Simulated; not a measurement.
The cost of calculations on InSn23O47

The system is a supercell of composition InSn23O47 with a charge of +1 per cell. A run at the HSE06 level (71 atoms, 1×1×1 k mesh) took 80 s, on 8 threads of an Intel Xeon Platinum 8259CL (Cascade Lake), building on an earlier run.

Cell: 71 atoms, edges of 9.655, 9.655 and 9.714 Å, angles of 90°, 12.75 Å³ per atom. Single points with forces, computed with an electronic-structure code. Settings: a 1×1×1 k mesh; no spin polarisation. Each run used 8 threads of an Intel Xeon Platinum 8259CL (Cascade Lake).

Method  Basis                         Gap (eV)  Largest force (eV/Å)  Wall time  Notes
PBE     PAW (an earlier set), 420 eV  0.51      0.015                 3.3 s      started from an earlier run
r²SCAN  PAW (an earlier set), 500 eV  1.11      0.232                 11 s
HSE06   PAW (an earlier set), 420 eV  2.18      0.461                 80 s       started from an earlier run; also populations and analysis of states

No ratio to PBE is drawn for r²SCAN or HSE06, since the runs differ in settings. From PBE to HSE06 the gap goes from 0.51 to 2.18 eV.

The HSE06 run was launched with:
    dft run input.yaml --threads 8 --pin off --max-ram 19783MiB --backend cpu --events-out ev --progress --plain --runs-dir out

Times are wall-clock times, each measured once on a shared host, where other jobs can slow it. The program was a development build of December 2026, and later builds may differ in speed. Gaps lie between the cell's highest filled and lowest empty level on the k mesh. Results belong to these settings; their convergence is not shown here.
